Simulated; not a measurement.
# How long does CCSDTQ take for AlAsH?

AlAsH has 3 atoms, and is taken here as neutral and with spin multiplicity 6, which need not be its ground state. A run at the CCSDTQ/cc-pVDZ level (50 basis functions) finished in 46 s, on one NVIDIA H100 GPU and 2 threads of an AMD EPYC 7R13 (Zen 3). Every run below took under a minute.

Neighbour distances: Al–As 2.51 Å, As–H 1.54 Å. Single points, run with an electronic-structure code. Settings: unrestricted.

| Method | Basis | Energy (hartree) | Correlation energy (hartree) | Wall time | Hardware | Notes |
| --- | --- | --- | --- | --- | --- | --- |
| PBE | cc-pVDZ (50 functions) | −2478.14414 | – | 2.2 s | 1 thread, AMD EPYC 7R13 (Zen 3) |  |
| r²SCAN | cc-pVDZ (50 functions) | −2478.59184 | – | 2.7 s | 1 thread, AMD EPYC 7R13 (Zen 3) |  |
| HF | cc-pVDZ (50 functions) | −2476.50010 | – | 0.94 s | 1 thread, AMD EPYC 7R13 (Zen 3) |  |
| B3LYP | cc-pVDZ (50 functions) | −2478.67025 | – | 1.7 s | 1 thread, AMD EPYC 7R13 (Zen 3) |  |
| PBE0 | cc-pVDZ (50 functions) | −2478.23880 | – | 1.8 s | 1 thread, AMD EPYC 7R13 (Zen 3) |  |
| ωB97M-V | cc-pVDZ (50 functions) | −2478.46044 | – | 7.0 s | 1 thread, AMD EPYC 7R13 (Zen 3) |  |
| B2PLYP | cc-pVDZ (50 functions) | −2478.07258 | – | 2.0 s | 1 thread, AMD EPYC 7R13 (Zen 3) | 19 frozen orbitals |
| RPA@PBE | cc-pVDZ (50 functions) | −2476.69142 | −0.21544 | 3.2 s | 1 thread, AMD EPYC 7R13 (Zen 3) | 19 frozen orbitals |
| CCSD(T) | cc-pVDZ (50 functions) | −2476.61957 | −0.11946 | 3.5 s | 1 thread, AMD EPYC 7R13 (Zen 3) | 19 frozen orbitals |
| CCSD(T) | cc-pVTZ (91 functions) | −2476.73099 | −0.14985 | 18 s | 1 thread, AMD EPYC 7R13 (Zen 3) | 19 frozen orbitals; also forces |
| CCSDT(Q) | cc-pVDZ (50 functions) | −2476.62043 | −0.12033 | 11 s | 1 thread, AMD EPYC 7R13 (Zen 3) | 19 frozen orbitals |
| CCSDTQ | cc-pVDZ (50 functions) | −2476.62046 | −0.12035 | 46 s | 1 × NVIDIA H100 + 2 threads, AMD EPYC 7R13 (Zen 3) | 19 frozen orbitals |

No ratio to PBE/cc-pVDZ is drawn for the higher levels, because of different hardware or settings or searches for a lower state. CCSDTQ/cc-pVDZ lies 0.89 millihartree below CCSD(T)/cc-pVDZ.

The CCSDTQ/cc-pVDZ run was launched with `dft run in.yaml --threads 2 --pin off --events-out ev --progress --plain --max-ram 24576MiB --backend cuda --devices 0, --max-vram 18GiB`.

Each time is the wall time of a single run on a host shared with other jobs, which makes it rough. Other jobs may have used the GPU too. The times of the program are those of a development build of December 2026. Unless noted, its times include a search for a lower state from other starts. Results belong to these settings; their convergence is not shown here.
